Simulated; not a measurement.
How long does r²SCAN take for In31HO48?

The system is a supercell of composition In31HO48 with a charge of −1 per cell. A run at the r²SCAN level (80 atoms, 1×1×1 k mesh) finished in 64 s, on 8 threads of an Arm Neoverse V1. Every run below took under five minutes.

Cell: 80 atoms, edges of 10.289 Å, angles of 90°, 13.61 Å³ per atom. Single points with forces, computed with an electronic-structure code. Settings: a 1×1×1 k mesh; spin-polarised; total moment held. Each one ran with 8 threads of an Arm Neoverse V1.

Method  Basis                         Gap (eV)  Largest force (eV/Å)  Net moment (μB)  Wall time  Notes
PBE     PAW (an earlier set), 420 eV  0.06      0.012                 1.00             21 s       started from an earlier run
r²SCAN  PAW (an earlier set), 500 eV  0.08      0.408                 1.00             64 s

No ratio is drawn from the two times, since the runs differ in settings.

The r²SCAN run was launched with:
    dft run input.yaml --threads 8 --pin off --max-ram 19783MiB --backend cpu --events-out ev --progress --plain --runs-dir out

Times are wall-clock times, each measured once on a shared host, where other jobs can slow it. The times of the program are those of a development build of December 2026. With spin, its times can include a search for a lower state. Gaps lie between the cell's highest filled and lowest empty level on the k mesh. Results belong to these settings; their convergence is not shown here.
